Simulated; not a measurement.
# The cost of calculations on Ge2O

Ge2O has 3 atoms, and is taken here with a charge of −1 and with spin multiplicity 2. A run at the PBE0-D4/def2-TZVPD level (148 basis functions) took 8.5 s, on 4 threads of an Arm Neoverse N1. Every run below took under ten seconds.

Neighbour distances: Ge–Ge 2.48 Å, Ge–O 1.83 Å. Single points, run with an electronic-structure code. Settings: def2-TZVPD (148 functions); unrestricted. Each one ran with 4 threads of an Arm Neoverse N1.
- PBE-D4 (no search from other starts; started from an earlier run): 3.6 s; energy −4228.61710 hartree
- r²SCAN-D4 (no search from other starts; started from an earlier run): 9.0 s; energy −4229.25480 hartree
- PBE0-D4: 8.5 s; energy −4228.70310 hartree

No ratio to PBE-D4 is drawn for r²SCAN-D4 or PBE0-D4, because of different settings or a start from an earlier run. The highest filled level lies above zero in at least one run, where the extra charge is then held only by the finite basis.

The PBE0-D4 run was launched with `dft run in.yaml --threads 4 --pin off --events-out ev --progress --plain --max-ram 3916MiB`.

Times are wall-clock times, each measured once on a shared host, where other jobs can slow it. The times of the program are those of a development build of December 2026. Unless noted, its times include a search for a lower state from other starts. Results belong to these settings; their convergence is not shown here.
